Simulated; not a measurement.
# C4H5FOSe: results and run times by method

C4H5FOSe (SMILES FC1C[Se]C=CO1) has 12 atoms, and is taken here as neutral and with spin multiplicity 1. A run at the CCSD(T)/def2-SVP level (141 basis functions) took 42 s, on 4 threads of an Arm Neoverse V1. Every run below took under a minute.

Neighbour distances include: C–Se 1.91 to 1.96 Å, C–F 1.36 Å, C–O 1.36 to 1.40 Å, C–C 1.34 to 1.52 Å. Single points, run with an electronic-structure code. Each one ran with 4 threads of an Arm Neoverse V1.
- MP2 (def2-TZVPP, 304 functions; 15 frozen orbitals): 10 s; energy −2730.02282 hartree, correlation energy −1.39761 hartree
- CCSD(T) (def2-SVP, 141 functions; 15 frozen orbitals): 42 s; energy −2729.14128 hartree, correlation energy −1.20441 hartree

No ratio is drawn from the two times, since the runs differ in settings.

Another geometry was used too. Neighbour distances include: C–Se 1.90 to 1.96 Å, C–F 1.37 Å, C–O 1.36 to 1.39 Å, C–C 1.33 to 1.52 Å. Single point, run with an electronic-structure code. Settings: def2-SVP (141 functions); no search from other starts. r²SCAN-D4 took 2.2 s on 4 threads of an Arm Neoverse V1. Result: energy −2731.30646 hartree.

The CCSD(T)/def2-SVP run was launched with `dft run input.yaml --threads 4 --pin off --max-ram 7830MiB --events-out events.jsonl --progress --plain --runs-dir runs`.

Each time is the wall time of a single run on a shared host, where other jobs can slow it. The program was a development build of December 2026, and later builds may differ in speed. Unless noted, its times include a search for a lower state from other starts. Results belong to these settings; their convergence is not shown here.
